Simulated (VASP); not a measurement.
# The cost of calculations on Ru2Pt

The system is a crystal of composition Ru2Pt. A run at the r²SCAN level (6 atoms, 12×12×4 k mesh) needed 17 min in VASP, with 1 MPI rank on an AMD EPYC (Zen 5).

Cell: 6 atoms, space group P6_3/mmc, edges of 2.751, 2.751 and 13.220 Å, angles of 90°, 90° and 120°, 14.44 Å³ per atom. Single points with forces, stress and fields on a grid, computed with VASP 6.6.1. Settings: a 12×12×4 k mesh; no spin polarisation. Each run used 1 MPI rank on an AMD EPYC (Zen 5).
- PBE (plane waves to 520 eV with PAW (Pt, Ru_pv)): 3.8 min; no gap, pressure −0.2 GPa, largest force 0.021 eV/Å
- r²SCAN (plane waves to 550 eV with PAW (Pt, Ru_pv)): 17 min; no gap, pressure −5.1 GPa, largest force 0.101 eV/Å

No cost ratio is given, since the runs differ in settings. The time of r²SCAN includes a first step with PBE, which took 3.4 min.

Each step of the r²SCAN run was launched with `mpirun -np 1 vasp_std > vasp.out`.

Times are wall-clock times, each measured once on a shared host, where other jobs can slow it. The results hold for the settings shown, and need not be converged.
